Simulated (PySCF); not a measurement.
# C6H14NO: results and run times by method

C6H14NO (SMILES CCCNC([O-])CC) has 22 atoms, and is taken here with a charge of −1 and with spin multiplicity 1. A run at the ωB97X-D3(BJ)/ma-def2-SVP level (214 basis functions) finished in 15 s in PySCF, on 1 thread of an Arm Neoverse V2.

Neighbour distances include: C–O 1.31 Å, C–N 1.44 to 1.52 Å, C–C 1.52 to 1.55 Å, N–H 1.02 Å. Single points, computed with PySCF 2.14.0 (with in-house routines). Settings: density fitting. Each run used 1 thread of an Arm Neoverse V2.

| Method | Basis | Energy (hartree) | HOMO–LUMO gap (eV) | Wall time |
| --- | --- | --- | --- | --- |
| r²SCAN-D3(BJ) | 6-311+G** (260 functions) | −366.93715 | 2.63 | 56 s |
| ωB97X-D3(BJ) | ma-def2-SVP (214 functions) | −366.96544 | 7.07 | 15 s |

No cost ratio is given, since the runs differ in settings. The highest filled level lies above zero in at least one run, where the extra charge is then held only by the finite basis.

Each time is the wall time of a single run on a host shared with other jobs, which makes it rough. Results belong to these settings; their convergence is not shown here.
